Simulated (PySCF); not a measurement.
# Timings for C10H9O3: HSE06, B3LYP and more

C10H9O3 (SMILES CC(=O)c1ccc(C)cc1C(=O)[O-]) has 22 atoms, and is taken here with a charge of −1 and with spin multiplicity 1. A run at the B3LYP-D3(BJ)/ma-def2-SVP level (279 basis functions) finished in 27 s in PySCF, on 1 thread of an Intel Xeon 6975P-C (Granite Rapids). Every run below took under five minutes.

Neighbour distances: C–O 1.22 to 1.26 Å, C–C 1.39 to 1.53 Å, C–H 1.09 to 1.11 Å. Single points, run with PySCF 2.14.0 (with in-house routines). Settings: ma-def2-SVP (279 functions); density fitting. Each run used 1 thread of an Intel Xeon 6975P-C (Granite Rapids).
- B3LYP-D3(BJ): 27 s; energy −611.86452 hartree, HOMO–LUMO gap 4.55 eV
- HSE06: 62 s; energy −611.17871 hartree, HOMO–LUMO gap 4.33 eV
- ωB97X-D3(BJ): 29 s; energy −612.04817 hartree, HOMO–LUMO gap 8.63 eV

Each time is the wall time of a single run on a shared host, where other jobs can slow it. The results hold for the settings shown, and need not be converged.
